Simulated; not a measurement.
# The cost of calculations on HSO

HSO has 3 atoms, and is taken here as neutral and with spin multiplicity 4, which need not be its ground state. A run at the CCSD(T)/def2-QZVPP level (157 basis functions) finished in 22 s, on 4 threads of an Arm Neoverse N1. Every run below took under five minutes.

Neighbour distances: S–O 1.62 Å, O–H 0.97 Å. Single points, run with an electronic-structure code.

| Method | Basis | Energy (hartree) | Correlation energy (hartree) | Wall time | Hardware | Notes |
| --- | --- | --- | --- | --- | --- | --- |
| PBE | cc-pVDZ (37 functions) | −473.57493 | – | 0.46 s | 1 thread, AMD EPYC 7R13 (Zen 3) | unrestricted |
| revPBE | cc-pVDZ (37 functions) | −473.72912 | – | 0.45 s | 1 thread, AMD EPYC 7R13 (Zen 3) | unrestricted |
| r²SCAN | cc-pVDZ (37 functions) | −473.75888 | – | 1.1 s | 1 thread, AMD EPYC 7R13 (Zen 3) | unrestricted |
| HF | cc-pVDZ (37 functions) | −472.79618 | – | 0.22 s | 1 thread, AMD EPYC 7R13 (Zen 3) | unrestricted |
| B3LYP | cc-pVDZ (37 functions) | −473.83440 | – | 0.70 s | 1 thread, AMD EPYC 7R13 (Zen 3) | unrestricted |
| PBE0 | cc-pVDZ (37 functions) | −473.60101 | – | 0.77 s | 1 thread, AMD EPYC 7R13 (Zen 3) | unrestricted |
| ωB97M-V | cc-pVDZ (37 functions) | −473.76537 | – | 2.6 s | 1 thread, AMD EPYC 7R13 (Zen 3) | unrestricted |
| B2PLYP | cc-pVDZ (37 functions) | −473.61405 | – | 0.91 s | 1 thread, AMD EPYC 7R13 (Zen 3) | 6 frozen orbitals; unrestricted |
| RPA@PBE | cc-pVDZ (37 functions) | −473.24528 | −0.47647 | 0.88 s | 1 thread, AMD EPYC 7R13 (Zen 3) | 6 frozen orbitals; unrestricted |
| CCSD(T) | cc-pVDZ (37 functions) | −473.11568 | −0.31950 | 1.6 s | 1 thread, AMD EPYC 7R13 (Zen 3) | 6 frozen orbitals; unrestricted |
| CCSD(T) | def2-QZVPP (157 functions) | −473.32405 | −0.45034 | 22 s | 4 threads, Arm Neoverse N1 | 6 frozen orbitals; unrestricted |
| CCSDT(Q) | cc-pVDZ (37 functions) | −473.11737 | −0.32119 | 12 s | 1 thread, AMD EPYC 7R13 (Zen 3) | 6 frozen orbitals; unrestricted |
| CCSDTQ | cc-pVDZ (37 functions) | −473.11724 | −0.32723 | 1.8 min | 1 × NVIDIA H100 + 2 threads, AMD EPYC 7R13 (Zen 3) | 6 frozen orbitals; restricted open-shell |

No ratio to PBE/cc-pVDZ is drawn for the higher levels, because of different hardware or settings or searches for a lower state. CCSDT(Q)/cc-pVDZ lies 1.69 millihartree below CCSD(T)/cc-pVDZ.

The CCSD(T)/def2-QZVPP run was launched with `dft run in.yaml --threads 4 --pin off --events-out ev --progress --plain --max-ram 9574MiB`.

Times are wall-clock times, each measured once on a shared host, where other jobs can slow it. Other jobs may have used the GPU too. The times of the program are those of a development build of December 2026. Unless noted, its times include a search for a lower state from other starts. Results belong to these settings; their convergence is not shown here.
